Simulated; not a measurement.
# The cost of calculations on AlSiNH2ClF

AlSiNH2ClF has 7 atoms, and is taken here as neutral and with spin multiplicity 1. A run at the r²SCAN-D4/def2-SVP level (92 basis functions) needed 4.8 s, on 1 thread of an Intel Xeon at 2.5 GHz (Skylake/Cascade Lake). Every run below took under ten seconds.

Neighbour distances include: Al–Cl 2.10 Å, Al–Si 2.38 Å, Si–N 1.71 Å, Al–N 1.93 Å. No bond of normal length joins AlSiNHCl and HF, which come within 2.01 Å. Single points, run with an electronic-structure code. Each run used 1 thread of an Intel Xeon at 2.5 GHz (Skylake/Cascade Lake).
- r²SCAN-D4 (def2-SVP, 92 functions; no search from other starts): 4.8 s; energy −1147.38318 hartree
- HF (STO-3G, 39 functions): 0.53 s; energy −1132.11470 hartree

No cost ratio is given, since the runs differ in settings.

The r²SCAN-D4/def2-SVP run was launched with `dft run input.yaml --threads 1 --pin off --max-ram 2610MiB --events-out events.jsonl --progress --plain --runs-dir runs`.

Each time is the wall time of a single run on a host shared with other jobs, which makes it rough. The times of the program are those of a development build of December 2026. Unless noted, its times include a search for a lower state from other starts. The results hold for the settings shown, and need not be converged.
